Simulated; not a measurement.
# How long does r²SCAN take for CH2CaNaS?

CH2CaNaS has 6 atoms, and is taken here with a charge of −1 and with spin multiplicity 1. A run at the r²SCAN-D4/def2-SVPD level (108 basis functions) needed 3.3 s, on 2 threads of an Arm Neoverse V2. Every run below took under ten seconds.

Neighbour distances include: Na–Ca 2.99 Å, Ca–C 2.60 Å, C–S 1.62 Å, Na–C 2.38 Å. Single points, run with an electronic-structure code. Each run used 2 threads of an Arm Neoverse V2.

| Method | Basis | Energy (hartree) | Wall time | Notes |
| --- | --- | --- | --- | --- |
| r²SCAN-D4 | def2-SVPD (108 functions) | −1276.84168 | 3.3 s | no search from other starts |
| HF | STO-3G (38 functions) | −1261.13017 | 0.34 s |  |

No cost ratio is given, since the runs differ in settings.

The r²SCAN-D4/def2-SVPD run was launched with `dft run input.yaml --threads 2 --pin off --max-ram 4350MiB --events-out events.jsonl --progress --plain --runs-dir runs`.

Times are wall-clock times, each measured once on a shared host, where other jobs can slow it. The times of the program are those of a development build of December 2026. Unless noted, its times include a search for a lower state from other starts. Results belong to these settings; their convergence is not shown here.
